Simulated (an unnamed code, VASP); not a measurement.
# How long does r²SCAN take for CuGaSe2?

The system is a crystal of composition CuGaSe2. A relaxation of cell and atoms at the r²SCAN+rVV10 level (8 atoms, 6×4×4 k mesh) took 63 s in the unnamed code, on 4 threads of an Intel Xeon 6975P-C (Granite Rapids).

Starting cell: 8 atoms, space group Pmc2_1, edges of 3.903, 6.798 and 6.474 Å, angles of 90°, 21.47 Å³ per atom. Relaxation of cell and atoms, run with the unnamed code. Settings: plane waves to 500 eV with PAW; a 6×4×4 k mesh; no spin polarisation. r²SCAN+rVV10 took 63 s on 4 threads of an Intel Xeon 6975P-C (Granite Rapids). Result: relaxed volume 21.51 Å³/atom, gap 0.38 eV.

The cell is the same as at the start above. Single point with forces and stress, run with VASP 6.6.1. Settings: plane waves to 600 eV with PAW (Cu, Ga_d, Se); a 6×4×4 k mesh; no spin polarisation; PBEsol. Result: gap 0.02 eV, pressure 0.2 GPa, largest force 0.025 eV/Å.

The r²SCAN+rVV10 run was launched with `dft run input.yaml --threads 4 --pin off --max-ram 4608MiB --backend cpu --events-out ev --progress --plain --runs-dir out`.

Times are wall-clock times, each measured once on a shared host, where other jobs can slow it. The unnamed code was a development build of December 2026, and later builds may differ in speed. Gaps are read on the k mesh, which can miss the band edges. The results hold for the settings shown, and need not be converged.
